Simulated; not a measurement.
Timings for LiMgH: PBE, full CI and more

LiMgH has 3 atoms, and is taken here with a charge of +1 and with spin multiplicity 4, which need not be its ground state. A run at the full CI/cc-pVTZ level (78 basis functions) finished in 7.0 s, on 1 thread of an Arm Neoverse V1.

Neighbour distances: Li–Mg 2.85 Å, Mg–H 1.81 Å, Li–H 1.79 Å. Single points, run with an electronic-structure code.

Method    Basis                        Energy (hartree)  Correlation energy (hartree)  Wall time  Hardware                    Notes
BLYP      cc-pVTZ (78 functions)       −207.74326        –                             5.5 s      1 thread, Arm Neoverse V1   unrestricted
PBE       cc-pVTZ (78 functions)       −207.59866        –                             4.5 s      1 thread, Arm Neoverse V1   unrestricted
r²SCAN    cc-pVTZ (78 functions)       −207.72369        –                             9.0 s      1 thread, Arm Neoverse V1   unrestricted
HF        cc-pVTZ (78 functions)       −207.26279        –                             1.0 s      1 thread, Arm Neoverse V1   unrestricted
B3LYP     cc-pVTZ (78 functions)       −207.77097        –                             6.0 s      1 thread, Arm Neoverse V1   unrestricted
HSE06     cc-pVTZ (78 functions)       −207.61940        –                             5.5 s      1 thread, Arm Neoverse V1   unrestricted
ωB97M-V   cc-pVTZ (78 functions)       −207.70549        –                             20 s       1 thread, Arm Neoverse V1   unrestricted
B2PLYP    cc-pVTZ (78 functions)       −207.61429        –                             3.5 s      1 thread, Arm Neoverse V1   6 frozen orbitals; unrestricted
RPA@PBE   cc-pVTZ (78 functions)       −207.32022        −0.06589                      8.0 s      1 thread, Arm Neoverse V1   6 frozen orbitals; unrestricted
CCSD(T)   cc-pVTZ (78 functions)       −207.27151        −0.00870                      6.0 s      1 thread, Arm Neoverse V1   6 frozen orbitals; unrestricted
CCSD(T)   def2-QZVPP (128 functions)   −207.27356        −0.00893                      18 s       4 threads, Arm Neoverse N1  6 frozen orbitals; unrestricted
CCSDT     cc-pVTZ (78 functions)       −207.27154        −0.00873                      28 s       1 thread, Arm Neoverse V1   6 frozen orbitals; unrestricted
CCSDT(Q)  x2c-TZVPPall (65 functions)  −207.56643        −0.00781                      75 s       1 thread, Arm Neoverse V1   6 frozen orbitals; restricted open-shell; also forces
full CI   cc-pVTZ (78 functions)       −207.27148        –                             7.0 s      1 thread, Arm Neoverse V1   6 frozen orbitals; restricted open-shell

No ratio to PBE/cc-pVTZ is drawn for the higher levels, because of different hardware or settings or searches for a lower state.

The full CI/cc-pVTZ run was launched with:
    dft run in.yaml --threads 1 --pin off --events-out ev --progress --plain --max-ram 2393MiB

Each time is the wall time of a single run on a host shared with other jobs, which makes it rough. The times of the program are those of a development build of December 2026. Unless noted, its times include a search for a lower state from other starts. Results belong to these settings; their convergence is not shown here.
